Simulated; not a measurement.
# The cost of calculations on NbPO5

The system is a periodic cell of composition NbPO5. A run at the r²SCAN level (28 atoms, 2×3×4 k mesh) finished in 2.6 min, on 1 thread of an Intel Xeon Platinum 8259CL (Cascade Lake).

Cell: 28 atoms, space group Pna2_1, edges of 11.383, 6.746 and 5.383 Å, angles of 90°, 14.76 Å³ per atom. Single points with forces, stress, populations and field gradients, computed with an electronic-structure code. Settings: a 2×3×4 k mesh; no spin polarisation. Each one ran with 1 thread of an Intel Xeon Platinum 8259CL (Cascade Lake).

| Method | Basis | Gap (eV) | Pressure (GPa) | Largest force (eV/Å) | Wall time | Notes |
| --- | --- | --- | --- | --- | --- | --- |
| PBE | PAW, 420 eV | 2.39 | 2.3 | 1.074 | 90 s | also fields on a grid |
| r²SCAN | PAW, 500 eV | 2.77 | −2.1 | 0.656 | 2.6 min |  |

No ratio is drawn from the two times, since the runs differ in settings. The forces show that the atoms are well away from equilibrium.

The r²SCAN run was launched with `dft run input.yaml --threads 1 --pin off --max-ram 2560MiB --backend cpu --events-out ev --progress --plain --runs-dir out`.

Each time is the wall time of a single run on a host shared with other jobs, which makes it rough. The times of the program are those of a development build of December 2026. Gaps are read on the k mesh, which can miss the band edges. The results hold for the settings shown, and need not be converged.
